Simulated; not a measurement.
Li3VO3F2 at 2 levels of theory: results, times and hardware

The system is a crystal of composition Li3VO3F2. A run at the r²SCAN level (18 atoms, 5×5×3 k mesh) needed 1.7 min, on 1 thread of an Intel Xeon Platinum 8259CL (Cascade Lake). Every run below took under five minutes.

Cell: 18 atoms, space group Cc, edges of 5.371, 5.371 and 8.069 Å, angles of 96.3°, 96.3° and 64.7°, 11.59 Å³ per atom. Single points with forces, stress, populations and field gradients, run with an electronic-structure code. Settings: a 5×5×3 k mesh; no spin polarisation. Each one ran with 1 thread of an Intel Xeon Platinum 8259CL (Cascade Lake).

Method  Basis        Gap (eV)  Pressure (GPa)  Largest force (eV/Å)  Wall time  Notes
PBE     PAW, 420 eV  3.13      −3.0            0.892                 54 s       also fields on a grid
r²SCAN  PAW, 500 eV  3.43      −6.6            1.329                 1.7 min

No ratio is drawn from the two times, since the runs differ in settings. The forces show that the atoms are well away from equilibrium.

The r²SCAN run was launched with:
    dft run input.yaml --threads 1 --pin off --max-ram 2560MiB --backend cpu --events-out ev --progress --plain --runs-dir out

Each time is the wall time of a single run on a host shared with other jobs, which makes it rough. The program was a development build of December 2026, and later builds may differ in speed. Gaps are read on the k mesh, which can miss the band edges. Results belong to these settings; their convergence is not shown here.
